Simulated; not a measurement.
# The cost of calculations on Cd7Zn9Te9Se7

The system is an interface cell of composition Cd7Zn9Te9Se7. A run at the HSE06 level (32 atoms, 4×4×1 k mesh) finished in 2.2 min, on one NVIDIA H100 GPU and 4 threads of an AMD EPYC 7R13 (Zen 3).

Cell: 32 atoms, edges of 4.299, 4.299 and 48.499 Å, angles of 90°. Single point with forces, populations and analysis of states, run with an electronic-structure code. Settings: plane waves to 420 eV with PAW; a 4×4×1 k mesh; no spin polarisation. HSE06 took 2.2 min on one NVIDIA H100 GPU and 4 threads of an AMD EPYC 7R13 (Zen 3). Result: gap 1.27 eV, largest force 0.040 eV/Å.

Another structure of this composition, at the start: 32 atoms, edges of 4.299, 4.299 and 48.529 Å, angles of 90°. Relaxation of the atoms and part of the cell, computed with an electronic-structure code. Further output: populations and fields on a grid. Settings: plane waves to 420 eV with PAW; a 6×6×1 k mesh; no spin polarisation. PBEsol took 60 s on one NVIDIA H100 GPU and 4 threads of an AMD EPYC 7R13 (Zen 3). Result: gap 0.42 eV.

The HSE06 run was launched with `dft run in.yaml --threads 4 --pin off --max-ram 42750MiB --runs-dir r --events-out ev --progress --plain --backend cuda --devices 0, --max-vram 37GiB`.

Times are wall-clock times, each measured once on a shared host, where other jobs can slow it. Other jobs may have used the GPU too. The program was a development build of December 2026, and later builds may differ in speed. Gaps lie between the cell's highest filled and lowest empty level on the k mesh. Results belong to these settings; their convergence is not shown here.
